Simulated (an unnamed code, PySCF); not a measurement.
# What CCSD(T) cost for C4H4FNSi

C4H4FNSi (SMILES N#CCC#C[SiH2]F) has 11 atoms, and is taken here as neutral and with spin multiplicity 1. A run at the CCSD(T)/def2-SVP level (122 basis functions) finished in 16 s in the unnamed code, on 2 threads of an Intel Xeon at 2.7 GHz.

Neighbour distances include: Si–F 1.63 Å, Si–C 1.83 Å, C–N 1.16 Å, C–C 1.22 to 1.47 Å. Single points, computed with the unnamed code. Each one ran with 2 threads of an Intel Xeon at 2.7 GHz.
- PBE0 (def2-SVPD, 179 functions; also forces): 7.5 s; energy −598.11726 hartree, HOMO–LUMO gap 7.38 eV, dipole 1.97 D
- MP2 (def2-TZVPP, 284 functions; 11 frozen orbitals): 11 s; energy −597.92644 hartree, correlation energy −1.16319 hartree
- CCSD(T) (def2-SVP, 122 functions; 11 frozen orbitals): 16 s; energy −597.29956 hartree, correlation energy −1.01058 hartree

No ratio to PBE0/def2-SVPD is drawn for MP2/def2-TZVPP or CCSD(T)/def2-SVP, since the runs differ in settings.

Another geometry was used too. Neighbour distances include: Si–F 1.62 Å, Si–C 1.83 Å, C–N 1.16 Å, C–C 1.22 to 1.46 Å. NMR calculations, computed with PySCF 2.14.0 (with in-house routines). Settings: pcSseg-1 (146 functions); density fitting. Each run used 1 thread of an Arm Neoverse V2.
- KT2: mean C shielding 110.2 ppm, mean H shielding 26.83 ppm, HOMO–LUMO gap 5.22 eV
- PBE0: mean C shielding 104.5 ppm, mean H shielding 27.11 ppm, HOMO–LUMO gap 7.44 eV

Another geometry was used too. Neighbour distances include: Si–F 1.61 Å, Si–C 1.85 Å, C–N 1.14 Å, C–C 1.20 to 1.45 Å. Single point, computed with the unnamed code. Settings: def2-SVP (122 functions); no search from other starts. r²SCAN-D4 took 2.1 s on 2 threads of an Intel Xeon at 2.7 GHz. Result: energy −598.36912 hartree.

The CCSD(T)/def2-SVP run was launched with `dft run input.yaml --threads 2 --pin off --max-ram 4350MiB --events-out events.jsonl --progress --plain --runs-dir runs`.

Times are wall-clock times, each measured once on a host shared with other jobs, which makes it rough. The unnamed code was a development build of December 2026, and later builds may differ in speed. Unless noted, its times include a search for a lower state from other starts. Results belong to these settings; their convergence is not shown here.
